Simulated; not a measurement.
# What HF and PBE0 cost for TaNH5O3F

TaNH5O3F has 11 atoms, and is taken here as neutral and with spin multiplicity 1. A geometry optimisation at the PBE0/def2-SVP level (127 basis functions) needed 77 s, on 2 threads of an AMD EPYC 7R43 (Zen 3). Every run below took under five minutes.

Neighbour distances at the start include: Ta–F 1.93 Å, Ta–O 2.02 Å, Ta–N 2.16 Å, O–H 1.01 Å. Geometry optimisation, computed with an electronic-structure code. Settings: def2-SVP (127 functions); core potential. PBE0 took 77 s on 2 threads of an AMD EPYC 7R43 (Zen 3). Result: energy −439.85265 hartree, dipole 1.91 D.

Neighbour distances at the start include: Ta–F 1.93 Å, Ta–O 2.02 Å, Ta–N 2.16 Å, O–H 1.01 Å. Geometry optimisation, computed with an electronic-structure code. Settings: def2-SVP (127 functions); core potential. HF took 21 s on 4 threads of an Arm Neoverse V1. Result: energy −437.72947 hartree, dipole 1.57 D.

The PBE0 run was launched with `dft run input.yaml --threads 2 --pin off --max-ram 3072MiB --backend cpu --events-out ev --progress --plain --runs-dir out`.

Times are wall-clock times, each measured once on a host shared with other jobs, which makes it rough. The program was a development build of December 2026, and later builds may differ in speed. Unless noted, its times include a search for a lower state from other starts. The results hold for the settings shown, and need not be converged.
